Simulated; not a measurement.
# Timings for CH3NTeZn: LDA, CCSD(T) and more

CH3NTeZn has 7 atoms, and is taken here as neutral and with spin multiplicity 1. A run at the CCSD(T)/def2-TZVPP level (218 basis functions) finished in 97 s, on 4 threads of an Intel Xeon Platinum 8259CL (Cascade Lake).

Neighbour distances include: Zn–Te 2.46 Å, C–Te 2.36 Å, Zn–N 1.92 Å, Zn–C 2.43 Å. Single points, run with an electronic-structure code. Settings: core potential. Hardware for each run: 4 threads of an Intel Xeon Platinum 8259CL (Cascade Lake).

| Method | Basis | Energy (hartree) | Correlation energy (hartree) | HOMO–LUMO gap (eV) | Dipole (D) | Wall time | Notes |
| --- | --- | --- | --- | --- | --- | --- | --- |
| LDA | def2-TZVPP (218 functions) | −2138.01782 | – | 1.37 | – | 1.8 s |  |
| BLYP-D4 | def2-TZVPP (218 functions) | −2142.11564 | – | 1.32 | – | 2.6 s |  |
| B97M-V | def2-TZVPP (218 functions) | −2141.72005 | – | 1.66 | – | 7.5 s |  |
| r²SCAN-D4 | def2-TZVPP (218 functions) | −2142.13883 | – | 1.71 | 2.22 | 4.2 s | also forces |
| HSE06-D4 | def2-TZVPP (218 functions) | −2141.74807 | – | 2.33 | – | 3.4 s |  |
| PBE0-D4 | def2-TZVPP (218 functions) | −2141.75610 | – | 3.08 | – | 3.1 s |  |
| r²SCANh-D4 | def2-TZVPP (218 functions) | −2142.10532 | – | 2.34 | – | 4.3 s |  |
| PBE-QIDH | def2-TZVPP (218 functions) | −2141.32432 | – | – | – | 6.5 s | 15 frozen orbitals |
| MP2 | def2-QZVPP (386 functions) | −2140.48884 | −1.57462 | – | – | 20 s | 15 frozen orbitals |
| RPA@PBE | def2-TZVPP (218 functions) | −2140.61474 | −1.82466 | – | – | 5.5 s | 15 frozen orbitals |
| CCSD(T) | def2-TZVPP (218 functions) | −2140.20186 | −1.33552 | – | – | 97 s | 15 frozen orbitals |

On like hardware and at like settings, PBE-QIDH/def2-TZVPP took about 3.7 times as long as LDA/def2-TZVPP, RPA@PBE/def2-TZVPP about 3.1 times and CCSD(T)/def2-TZVPP about 55 times. No ratio to LDA/def2-TZVPP is drawn for r²SCAN-D4/def2-TZVPP or MP2/def2-QZVPP, since the runs differ in settings.

The CCSD(T)/def2-TZVPP run was launched with `dft run in.yaml --threads 4 --pin off --events-out ev --progress --plain --max-ram 10444MiB`.

Times are wall-clock times, each measured once on a shared host, where other jobs can slow it. The program was a development build of December 2026, and later builds may differ in speed. Unless noted, its times include a search for a lower state from other starts. Results belong to these settings; their convergence is not shown here.
